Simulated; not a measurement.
# What PBE and HSE06 cost for NaIn15O23

The system is a supercell of composition NaIn15O23. A run at the HSE06 level (39 atoms, 1×1×1 shifted k mesh) took 68 s, on 8 threads of an AMD EPYC 7R43 (Zen 3), building on an earlier run.

Cell: 39 atoms, edges of 8.910 Å, angles of 109.5°, 13.96 Å³ per atom. Single points with forces, run with an electronic-structure code. Settings: a 1×1×1 shifted k mesh; no spin polarisation. Each run used 8 threads of an AMD EPYC 7R43 (Zen 3).

| Method | Basis | Gap (eV) | Largest force (eV/Å) | Wall time | Notes |
| --- | --- | --- | --- | --- | --- |
| LDA | PAW (an earlier set), 420 eV | 2.80 | 0.330 | 7.7 s |  |
| PBE | PAW (an earlier set), 550 eV | 2.90 | 0.008 | 11 s |  |
| r²SCAN | PAW (an earlier set), 500 eV | 3.25 | 0.207 | 12 s |  |
| HSE06 | PAW (an earlier set), 420 eV | 4.24 | 0.358 | 68 s | started from an earlier run; also populations and analysis of states |

No ratio to PBE is drawn for r²SCAN or HSE06, since the runs differ in settings. The gap is 1.44 eV wider with HSE06 than with LDA.

The HSE06 run was launched with `dft run input.yaml --threads 8 --pin off --max-ram 18841MiB --backend cpu --events-out ev --progress --plain --runs-dir out`.

Times are wall-clock times, each measured once on a shared host, where other jobs can slow it. The times of the program are those of a development build of December 2026. Gaps lie between the cell's highest filled and lowest empty level on the k mesh. The 1×1×1 mesh is coarse, and a denser one would cost more. Results belong to these settings; their convergence is not shown here.
